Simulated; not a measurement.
Al2H3 at 12 levels of theory: results, times and hardware

Al2H3 has 5 atoms, and is taken here with a charge of +1 and with spin multiplicity 3, which need not be its ground state. A run at the CCSD(T)/def2-TZVPP level (126 basis functions) took 5.5 s, on 2 threads of an Intel Xeon Platinum 8488C (Sapphire Rapids), building on an earlier run. Every run below took under ten seconds.

Neighbour distances: Al–Al 2.67 Å, Al–H 1.58 to 1.78 Å. Single points, computed with an electronic-structure code. Settings: unrestricted; no search from other starts; started from an earlier run. Hardware for each run: 2 threads of an Intel Xeon Platinum 8488C (Sapphire Rapids).

Method     Basis                       Energy (hartree)  Correlation energy (hartree)  Wall time  Notes
LDA        def2-TZVP (92 functions)    −484.15674        –                             0.40 s
PBE-D4     def2-TZVP (92 functions)    −486.02449        –                             0.75 s
B97M-V     def2-TZVP (92 functions)    −486.18684        –                             2.1 s
r²SCAN-D4  def2-TZVP (92 functions)    −486.24599        –                             1.6 s
HF         def2-TZVP (92 functions)    −485.26233        –                             0.35 s
HSE06-D4   def2-TZVP (92 functions)    −486.05666        –                             1.1 s
LC-ωPBE    def2-TZVP (92 functions)    −486.12066        –                             1.1 s
ωB97M-V    def2-TZVP (92 functions)    −486.24361        –                             2.7 s
B2PLYP     def2-TZVP (92 functions)    −486.05412        –                             1.3 s      10 frozen orbitals
MP2        def2-TZVP (92 functions)    −485.36891        −0.10658                      0.45 s     10 frozen orbitals
RPA@PBE    def2-TZVP (92 functions)    −485.51173        −0.28356                      1.1 s      10 frozen orbitals
CCSD(T)    def2-TZVPP (126 functions)  −485.41409        −0.15097                      5.5 s      10 frozen orbitals

No ratio to PBE-D4/def2-TZVP is drawn for the higher levels, because of different settings or a start from an earlier run.

The CCSD(T)/def2-TZVPP run was launched with:
    dft run in.yaml --threads 2 --pin off --events-out ev --progress --plain --max-ram 4352MiB

Times are wall-clock times, each measured once on a shared host, where other jobs can slow it. The program was a development build of December 2026, and later builds may differ in speed. The results hold for the settings shown, and need not be converged.
